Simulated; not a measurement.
# Timings for Al47N48: PBE, HSE06 and more

The system is a supercell of composition Al47N48 with a charge of −2 per cell. A run at the HSE06 level (95 atoms, 1×1×1 shifted k mesh) took 2.6 min, on one NVIDIA H100 GPU and 4 threads of an AMD EPYC 7R13 (Zen 3), building on an earlier run. Every run below took under five minutes.

Cell: 95 atoms, edges of 10.843, 10.843 and 10.036 Å, angles of 90°, 90° and 120°, 10.76 Å³ per atom. Single points with forces, computed with an electronic-structure code. Settings: spin-polarised; total moment held. Each run used one NVIDIA H100 GPU and 4 threads of an AMD EPYC 7R13 (Zen 3).

| Method | Basis | k mesh | Gap (eV) | Largest force (eV/Å) | Net moment (μB) | Wall time | Notes |
| --- | --- | --- | --- | --- | --- | --- | --- |
| PBE | PAW, 420 eV | 2×2×2 shifted | none | 0.116 | 1.00 | 21 s | started from an earlier run; also populations, field gradients and analysis of states |
| r²SCAN | PAW, 500 eV | 1×1×1 shifted | 0.03 | 0.191 | 1.00 | 4.4 s |  |
| HSE06 | PAW, 420 eV | 1×1×1 shifted | 0.35 | 0.891 | 1.00 | 2.6 min | started from an earlier run; also populations, field gradients and analysis of states |

No ratio to PBE is drawn for r²SCAN or HSE06, since the runs differ in settings.

Each time is the wall time of a single run on a shared host, where other jobs can slow it. Other jobs may have used the GPU too. The program was a development build of December 2026, and later builds may differ in speed. With spin, its times can include a search for a lower state. Gaps lie between the cell's highest filled and lowest empty level on the k mesh. Results belong to these settings; their convergence is not shown here.
